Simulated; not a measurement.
# What r²SCAN0 and B2PLYP cost for CH3BrOSi

CH3BrOSi has 7 atoms, and is taken here with a charge of −1 and with spin multiplicity 2. A run at the B2PLYP/STO-3G level (40 basis functions) finished in 4.0 s, on 2 threads of an Arm Neoverse V2.

Neighbour distances include: C–Br 1.93 Å, Si–O 1.68 Å, Si–C 1.81 Å, C–O 1.43 Å. Single points, run with an electronic-structure code. Settings: unrestricted. Each run used 2 threads of an Arm Neoverse V2.

| Method | Basis | Energy (hartree) | Wall time | Notes |
| --- | --- | --- | --- | --- |
| r²SCAN0 | 6-31G* (84 functions) | −2978.27187 | 7.5 s | also forces |
| B2PLYP | STO-3G (40 functions) | −2944.81666 | 4.0 s | 16 frozen orbitals |

No ratio is drawn from the two times, since the runs differ in settings.

The B2PLYP/STO-3G run was launched with `dft run in.yaml --threads 2 --pin off --events-out ev --progress --plain --max-ram 4352MiB`.

Times are wall-clock times, each measured once on a shared host, where other jobs can slow it. The times of the program are those of a development build of December 2026. Unless noted, its times include a search for a lower state from other starts. The results hold for the settings shown, and need not be converged.
